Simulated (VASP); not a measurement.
# How long does r²SCAN take for ZnSb?

The system is a crystal of composition ZnSb. A relaxation of cell and atoms at the r²SCAN level (2 atoms, 16×16×16 k mesh) finished in 7.3 min in VASP, with 1 MPI rank on an AMD EPYC (Zen 5).

Starting cell: 2 atoms, space group Pm-3m, edges of 3.514 Å, angles of 90°, 21.69 Å³ per atom. Relaxation of cell and atoms, computed with VASP 6.6.1. Settings: plane waves to 600 eV with PAW (Sb, Zn); a 16×16×16 k mesh; no spin polarisation. r²SCAN took 7.3 min with 1 MPI rank on an AMD EPYC (Zen 5). Result: relaxed volume 21.56 Å³/atom, no gap.

The time of r²SCAN includes a first step with PBE, which took 30 s.

Another cell: 2 atoms, space group Pm-3m, edges of 3.576 Å, angles of 90°, 22.86 Å³ per atom. Single point with fields on a grid, computed with VASP 6.6.1. Settings: plane waves to 500 eV with PAW (Sb, Zn); a 5×5×5 shifted k mesh; no spin polarisation. LDA took 11 s with 1 MPI rank on an Intel Xeon Platinum 8375C (Ice Lake). Result: no gap, pressure −6.2 GPa.

Each step of the r²SCAN run was launched with `mpirun -np 1 vasp_std > vasp.out`.

Times are wall-clock times, each measured once on a shared host, where other jobs can slow it. The results hold for the settings shown, and need not be converged.
